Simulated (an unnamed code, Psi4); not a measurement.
How long does CCSD take for ZnHOF?

ZnHOF (SMILES [OH][Zn][F]) has 4 atoms, and is taken here as neutral and with spin multiplicity 3, which need not be its ground state. A run at the CCSD/def2-TZVP level (116 basis functions) finished in 5.1 min in the unnamed code, on 1 thread of an Arm Neoverse V2.

Neighbour distances: Zn–F 1.74 Å, Zn–O 1.76 Å, O–H 0.96 Å. Single points, computed with the unnamed code. Settings: unrestricted. Each one ran with 1 thread of an Arm Neoverse V2.

Method  Basis                      Energy (hartree)  Correlation energy (hartree)  Wall time  Notes
PBE     def2-TZVP (116 functions)  −1954.57007       –                             22 s
HF      def2-TZVP (116 functions)  −1952.64271       –                             13 s
B3LYP   6-31G* (68 functions)      −1954.63586       –                             16 s
MP2     def2-TZVP (116 functions)  −1953.75317       −1.11045                      16 s       7 frozen orbitals
CCSD    def2-TZVP (116 functions)  −1953.68852       −1.04581                      5.1 min    7 frozen orbitals

No ratio to PBE/def2-TZVP is drawn for B3LYP/6-31G*, MP2/def2-TZVP or CCSD/def2-TZVP, because of different settings or searches for a lower state. MP2/def2-TZVP gives 106 % of the correlation energy of CCSD/def2-TZVP.

The geometry is the same as above. Single points, run with Psi4 1.11. Settings: def2-TZVP (116 functions); unrestricted. Hardware for each run: 1 thread of an Intel Xeon Platinum 8259CL (Cascade Lake).

Method  Energy (hartree)  Dipole (D)
M06-L   −1954.90897       3.20
PBE0    −1954.56821       4.34

The CCSD/def2-TZVP run was launched with:
    dft run job.yaml --threads 1 --pin off --max-ram 2610MiB --events-out events.jsonl --progress --plain --runs-dir runs

Each time is the wall time of a single run on a shared host, where other jobs can slow it. The times of the unnamed code are those of a development build of December 2026. Unless noted, its times include a search for a lower state from other starts. Results belong to these settings; their convergence is not shown here.
